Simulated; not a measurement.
# The cost of calculations on Mn2C

The system is a crystal of composition Mn2C. A run at the r²SCAN level (6 atoms, 8×8×10 k mesh) finished in 4.2 min, on 1 thread of an Arm Neoverse V2. Every run below took under ten minutes.

Starting cell: 6 atoms, space group Pnnm, edges of 4.462, 4.668 and 2.859 Å, angles of 90°, 9.92 Å³ per atom. Relaxation of cell and atoms, run with an electronic-structure code. Further output: populations and fields on a grid. Settings: plane waves to 420 eV with PAW; an 8×8×10 k mesh; spin-polarised. PBE took 8.1 min on 1 thread of an Arm Neoverse V2. Result: relaxed volume 9.85 Å³/atom, no gap, net moment 7.46 μB.

Another cell: 6 atoms, space group Pnnm, edges of 4.423, 4.709 and 2.839 Å, angles of 90°, 9.85 Å³ per atom. Single point with forces, stress and populations, run with an electronic-structure code. Settings: plane waves to 500 eV with PAW; an 8×8×10 k mesh; spin-polarised. r²SCAN took 4.2 min on 1 thread of an Arm Neoverse V2. Result: no gap, pressure 9.1 GPa, largest force 0.369 eV/Å, net moment 9.79 μB.

The r²SCAN run was launched with `dft run input.yaml --threads 1 --pin off --max-ram 2560MiB --backend cpu --events-out ev --progress --plain --runs-dir out`.

Times are wall-clock times, each measured once on a shared host, where other jobs can slow it. The program was a development build of December 2026, and later builds may differ in speed. With spin, its times can include a search for a lower state. Some runs may not have reached the lowest state. The results hold for the settings shown, and need not be converged.
